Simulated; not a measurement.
# Timings for Ti3C: PBE and r²SCAN

The system is a crystal of composition Ti3C. A run at the r²SCAN level (4 atoms, 14×14×14 k mesh) finished in 63 s, on 1 thread of an Intel Xeon at 2.7 GHz. Every run below took under five minutes.

Cell: 4 atoms, space group Immm, edges of 5.236 Å, angles of 145.8°, 132.8° and 59.6°, 14.67 Å³ per atom. Single points with forces and stress, computed with an electronic-structure code. Settings: a 14×14×14 k mesh; no spin polarisation. Each run used 1 thread of an Intel Xeon at 2.7 GHz.

| Method | Basis | Gap (eV) | Pressure (GPa) | Largest force (eV/Å) | Wall time | Notes |
| --- | --- | --- | --- | --- | --- | --- |
| PBE | PAW, 420 eV | none | 0.0 | 0.004 | 2.1 min | also bands on a path, DOS, Bader charges, populations and fields on a grid |
| r²SCAN | PAW, 500 eV | none | −0.9 | 0.072 | 63 s |  |

No ratio is drawn from the two times, since the runs differ in settings.

The r²SCAN run was launched with `dft run input.yaml --threads 1 --pin off --max-ram 2560MiB --backend cpu --events-out ev --progress --plain --runs-dir out`.

Each time is the wall time of a single run on a shared host, where other jobs can slow it. The program was a development build of December 2026, and later builds may differ in speed. Results belong to these settings; their convergence is not shown here.
